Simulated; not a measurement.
The cost of calculations on C2H5BrOSi

C2H5BrOSi (SMILES [SiH3]OC=CBr) has 10 atoms, and is taken here as neutral and with spin multiplicity 1. A run at the CCSD(T)/def2-TZVPP level (253 basis functions) took 1.8 min, on 4 threads of an Intel Xeon Platinum 8559C (Emerald Rapids). Every run below took under five minutes.

Neighbour distances include: C–Br 1.87 Å, Si–O 1.66 Å, C–O 1.34 Å, C–C 1.33 Å. Single points, run with an electronic-structure code. Hardware for each run: 4 threads of an Intel Xeon Platinum 8559C (Emerald Rapids).

Method     Basis                       Energy (hartree)  Correlation energy (hartree)  HOMO–LUMO gap (eV)  Dipole (D)  Wall time  Notes
PBE-D4     def2-TZVPP (253 functions)  −3017.44671       –                             4.54                2.28        1.6 s      also forces
r²SCAN-D4  def2-TZVPP (253 functions)  −3018.03842       –                             5.15                2.40        2.7 s      also forces
B3LYP-D4   def2-TZVPP (253 functions)  −3018.23225       –                             6.16                2.41        3.6 s      also forces
PBE0-D4    def2-TZVPP (253 functions)  −3017.57131       –                             6.59                –           2.3 s
ωB97X-V    def2-TZVPP (253 functions)  −3017.83324       –                             10.91               –           4.9 s
B2PLYP     def2-TZVPP (253 functions)  −3017.54077       –                             –                   –           4.1 s      17 frozen orbitals
MP2        def2-QZVPP (480 functions)  −3016.32251       −1.31937                      –                   –           19 s       17 frozen orbitals
CCSD(T)    def2-TZVPP (253 functions)  −3015.96624       −1.02907                      –                   –           1.8 min    17 frozen orbitals

With matching settings and hardware, r²SCAN-D4/def2-TZVPP took about 1.6 times as long as PBE-D4/def2-TZVPP, and B3LYP-D4/def2-TZVPP about 2.2 times. No ratio to PBE-D4/def2-TZVPP is drawn for the other higher levels, since the runs differ in settings.

The CCSD(T)/def2-TZVPP run was launched with:
    dft run in.yaml --threads 4 --pin off --events-out ev --progress --plain --max-ram 10444MiB

Each time is the wall time of a single run on a host shared with other jobs, which makes it rough. The program was a development build of December 2026, and later builds may differ in speed. Unless noted, its times include a search for a lower state from other starts. Results belong to these settings; their convergence is not shown here.
